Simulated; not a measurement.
Timings for CH6AlLiOSi: PBE0, CCSD(T) and more

CH6AlLiOSi has 11 atoms, and is taken here as neutral and with spin multiplicity 1. A run at the CCSD(T)/def2-SVP level (103 basis functions) finished in 4.2 s, on 2 threads of an Intel Xeon Platinum 8375C (Ice Lake).

Neighbour distances include: Al–Si 2.63 Å, Si–O 1.70 Å, Al–O 1.91 Å, Si–C 1.87 Å. Single points, computed with an electronic-structure code. Each run used 2 threads of an Intel Xeon Platinum 8375C (Ice Lake).

Method   Basis                       Energy (hartree)  Correlation energy (hartree)  HOMO–LUMO gap (eV)  Dipole (D)  Wall time  Notes
PBE0     def2-TZVPD (234 functions)  −656.18938        –                             5.73                4.93        6.6 s      also forces
MP2      def2-TZVPP (249 functions)  −655.39656        −0.67153                      –                   –           4.2 s      12 frozen orbitals
CCSD(T)  def2-SVP (103 functions)    −654.96289        −0.57118                      –                   –           4.2 s      12 frozen orbitals

No ratio to PBE0/def2-TZVPD is drawn for MP2/def2-TZVPP or CCSD(T)/def2-SVP, since the runs differ in settings.

The CCSD(T)/def2-SVP run was launched with:
    dft run input.yaml --threads 2 --pin off --max-ram 4350MiB --events-out events.jsonl --progress --plain --runs-dir runs

Times are wall-clock times, each measured once on a shared host, where other jobs can slow it. The program was a development build of December 2026, and later builds may differ in speed. Unless noted, its times include a search for a lower state from other starts. The results hold for the settings shown, and need not be converged.
